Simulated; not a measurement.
# What HF and r²SCAN cost for BSiH3SF2

BSiH3SF2 (SMILES F[SiH2]B(F)S) has 8 atoms, and is taken here as neutral and with spin multiplicity 1. A run at the r²SCAN-D4/def2-SVP level (93 basis functions) took 0.58 s, on 2 threads of an AMD EPYC 9R45 (Zen 5). Every run below took under ten seconds.

Neighbour distances include: Si–F 1.63 Å, B–S 1.79 Å, B–Si 1.98 Å, B–F 1.33 Å. Single points, computed with an electronic-structure code. Each run used 2 threads of an AMD EPYC 9R45 (Zen 5).

| Method | Basis | Energy (hartree) | Wall time | Notes |
| --- | --- | --- | --- | --- |
| r²SCAN-D4 | def2-SVP (93 functions) | −913.60722 | 0.58 s | no search from other starts |
| HF | STO-3G (36 functions) | −901.07191 | 0.10 s |  |

No cost ratio is given, since the runs differ in settings.

The r²SCAN-D4/def2-SVP run was launched with `dft run input.yaml --threads 2 --pin off --max-ram 4350MiB --events-out events.jsonl --progress --plain --runs-dir runs`.

Times are wall-clock times, each measured once on a shared host, where other jobs can slow it. The times of the program are those of a development build of December 2026. Unless noted, its times include a search for a lower state from other starts. The results hold for the settings shown, and need not be converged.
